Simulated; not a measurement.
# Timings for MgAlH3O: PBE, CCSD(T) and more

MgAlH3O has 6 atoms, and is taken here as neutral and with spin multiplicity 1. A run at the CCSD(T)/def2-TZVPP level (147 basis functions) finished in 19 s, on 2 threads of an Arm Neoverse V2. Every run below took under a minute.

Neighbour distances: Al–O 1.67 Å, Mg–O 1.80 Å, Al–H 1.59 Å, Mg–H 1.69 Å. Single points, computed with an electronic-structure code. Settings: def2-TZVPP (147 functions). Each one ran with 2 threads of an Arm Neoverse V2.
- PBE-D4: 1.3 s; energy −519.29407 hartree
- r²SCAN-D4: 3.1 s; energy −519.55182 hartree
- B3LYP-D4: 1.8 s; energy −519.70219 hartree
- PBE0-D4: 1.8 s; energy −519.33665 hartree, HOMO–LUMO gap 6.68 eV
- ωB97M-V: 6.5 s; energy −519.58801 hartree
- CCSD(T) (7 frozen orbitals): 19 s; energy −518.82005 hartree, correlation energy −0.56663 hartree

On like hardware and at like settings, r²SCAN-D4 took about 2.4 times as long as PBE-D4, ωB97M-V about 5.0 times and CCSD(T) about 14 times.

The CCSD(T) run was launched with `dft run in.yaml --threads 2 --pin off --events-out ev --progress --plain --max-ram 4352MiB`.

Times are wall-clock times, each measured once on a shared host, where other jobs can slow it. The program was a development build of December 2026, and later builds may differ in speed. Unless noted, its times include a search for a lower state from other starts. Results belong to these settings; their convergence is not shown here.
